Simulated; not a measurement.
# The cost of calculations on LiAlBH3

LiAlBH3 has 6 atoms, and is taken here as neutral and with spin multiplicity 1. A run at the CCSD(T)/def2-TZVPP level (134 basis functions) needed 6.5 s, on 2 threads of an Intel Xeon Platinum 8175M (Skylake). Every run below took under ten seconds.

Neighbour distances: Al–B 2.14 Å, Li–B 1.92 Å, B–H 1.23 Å, Li–H 1.87 Å. Single points, computed with an electronic-structure code. Settings: def2-TZVPP (134 functions). Each run used 2 threads of an Intel Xeon Platinum 8175M (Skylake).
- PBE-D4: 1.4 s; energy −276.37626 hartree
- r²SCAN-D4: 2.2 s; energy −276.52421 hartree
- B3LYP-D4: 1.6 s; energy −276.62590 hartree
- PBE0-D4: 1.7 s; energy −276.41029 hartree, HOMO–LUMO gap 2.90 eV
- ωB97M-V: 5.5 s; energy −276.53185 hartree
- CCSD(T) (6 frozen orbitals): 6.5 s; energy −276.05211 hartree, correlation energy −0.29068 hartree

On like hardware and at like settings, r²SCAN-D4 took about 1.6 times as long as PBE-D4, ωB97M-V about 3.9 times and CCSD(T) about 4.7 times.

The CCSD(T) run was launched with `dft run in.yaml --threads 2 --pin off --events-out ev --progress --plain --max-ram 4352MiB`.

Times are wall-clock times, each measured once on a host shared with other jobs, which makes it rough. The program was a development build of December 2026, and later builds may differ in speed. Unless noted, its times include a search for a lower state from other starts. Results belong to these settings; their convergence is not shown here.
